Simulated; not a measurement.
# The cost of calculations on C2H9AlBN

C2H9AlBN (SMILES B[CH2][Al]([CH3])[NH2]) has 14 atoms, and is taken here as neutral and with spin multiplicity 1. A run at the CCSD(T)/def2-SVP level (119 basis functions) took 5.4 s, on 2 threads of an Intel Xeon 6975P-C (Granite Rapids). Every run below took under ten seconds.

Neighbour distances include: Al–N 1.77 Å, Al–C 1.95 to 2.00 Å, B–C 1.51 Å, N–H 1.01 Å. Single points, computed with an electronic-structure code. Each one ran with 2 threads of an Intel Xeon 6975P-C (Granite Rapids).

| Method | Basis | Energy (hartree) | Correlation energy (hartree) | HOMO–LUMO gap (eV) | Dipole (D) | Wall time | Notes |
| --- | --- | --- | --- | --- | --- | --- | --- |
| PBE0 | def2-SVPD (176 functions) | −403.20335 | – | 6.53 | 1.89 | 3.6 s | also forces |
| MP2 | def2-TZVPP (292 functions) | −402.90109 | −0.75740 | – | – | 4.5 s | 9 frozen orbitals |
| CCSD(T) | def2-SVP (119 functions) | −402.57039 | −0.69524 | – | – | 5.4 s | 9 frozen orbitals |

No ratio to PBE0/def2-SVPD is drawn for MP2/def2-TZVPP or CCSD(T)/def2-SVP, since the runs differ in settings.

Another geometry was used too. Neighbour distances include: Al–N 1.78 Å, Al–C 1.99 to 2.03 Å, B–C 1.53 Å, N–H 1.01 Å. Single point, computed with an electronic-structure code. Settings: def2-SVP (119 functions); no search from other starts. r²SCAN-D4 took 1.1 s on 2 threads of an Intel Xeon 6975P-C (Granite Rapids). Result: energy −403.37354 hartree, HOMO–LUMO gap 4.60 eV.

The CCSD(T)/def2-SVP run was launched with `dft run input.yaml --threads 2 --pin off --max-ram 5220MiB --events-out events.jsonl --progress --plain --runs-dir runs`.

Times are wall-clock times, each measured once on a host shared with other jobs, which makes it rough. The program was a development build of December 2026, and later builds may differ in speed. Unless noted, its times include a search for a lower state from other starts. The results hold for the settings shown, and need not be converged.
